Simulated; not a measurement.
# CuB17N18 at 3 levels of theory: results, times and hardware

The system is a supercell of composition CuB17N18. A run at the HSE06 level (36 atoms, 1×1×1 shifted k mesh) finished in 66 s, on one NVIDIA H100 GPU and 2 threads of an AMD EPYC 7R13 (Zen 3), building on an earlier run. Every run below took under five minutes.

Cell: 36 atoms, edges of 7.465, 7.465 and 6.495 Å, angles of 90°, 90° and 120°, 8.71 Å³ per atom. Single points with forces, run with an electronic-structure code. Settings: a 1×1×1 shifted k mesh; spin-polarised; total moment held. Each one ran with one NVIDIA H100 GPU and 2 threads of an AMD EPYC 7R13 (Zen 3).

| Method | Basis | Gap (eV) | Largest force (eV/Å) | Net moment (μB) | Wall time | Notes |
| --- | --- | --- | --- | --- | --- | --- |
| PBE | PAW (an earlier set), 550 eV | 0.52 | 0.020 | 2.00 | 13 s |  |
| r²SCAN | PAW (an earlier set), 500 eV | 1.07 | 0.440 | 2.00 | 20 s |  |
| HSE06 | PAW (an earlier set), 420 eV | 2.51 | 0.628 | 2.00 | 66 s | started from an earlier run; also populations, field gradients and analysis of states |

No ratio to PBE is drawn for r²SCAN or HSE06, since the runs differ in settings.

Each time is the wall time of a single run on a host shared with other jobs, which makes it rough. Other jobs may have used the GPU too. The program was a development build of December 2026, and later builds may differ in speed. With spin, its times can include a search for a lower state. Gaps lie between the cell's highest filled and lowest empty level on the k mesh. The 1×1×1 mesh is coarse, and a denser one would cost more. The results hold for the settings shown, and need not be converged.
